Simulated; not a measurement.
C3H10HfO3 at 10 levels of theory: results, times and hardware

C3H10HfO3 has 17 atoms, and is taken here as neutral and with spin multiplicity 1. A run at the CCSD(T)/def2-TZVP level (280 basis functions) took 4.1 min, on 8 threads of an Intel Xeon Platinum 8488C (Sapphire Rapids). Every run below took under five minutes.

Neighbour distances: Hf–O 1.93 Å, C–O 1.38 Å, Hf–H 1.86 Å, C–H 1.10 Å. Single points, run with an electronic-structure code. Settings: core potential. Each run used 8 threads of an Intel Xeon Platinum 8488C (Sapphire Rapids).

Method     Basis                      Energy (hartree)  Dipole (D)  Wall time  Notes
LDA        def2-TZVPP                 −391.46448        2.73        2.0 s      also forces
PBE-D4     def2-TZVPP                 −393.95489        2.68        2.5 s      also forces
B97M-V     def2-TZVPP                 −394.27804        2.77        7.5 s      also forces
r²SCAN-D4  def2-TZVPP                 −394.17330        2.71        3.5 s      also forces
B3LYP-D4   def2-TZVPP                 −394.38619        2.67        4.2 s      also forces
PBE0-D4    def2-TZVPP                 −393.93630        2.65        4.4 s      also forces
ωB97M-V    def2-TZVPP                 −394.11252        2.70        9.2 s      also forces
PBE-QIDH   def2-TZVPP                 −393.80185        –           5.7 s
MP2        def2-TZVPP                 −393.37301        –           4.5 s
CCSD(T)    def2-TZVP (280 functions)  −393.40643        –           4.1 min

On like hardware and at like settings, r²SCAN-D4/def2-TZVPP took about 1.4 times as long as PBE-D4/def2-TZVPP, and ωB97M-V/def2-TZVPP about 3.6 times. No ratio to PBE-D4/def2-TZVPP is drawn for PBE-QIDH/def2-TZVPP, MP2/def2-TZVPP or CCSD(T)/def2-TZVP, since the runs differ in settings.

The CCSD(T)/def2-TZVP run was launched with:
    dft run input.yaml --threads 8 --pin off --max-ram 18432MiB --backend cpu --events-out ev --progress --plain --runs-dir out

Each time is the wall time of a single run on a host shared with other jobs, which makes it rough. The times of the program are those of a development build of December 2026. Unless noted, its times include a search for a lower state from other starts. The results hold for the settings shown, and need not be converged.
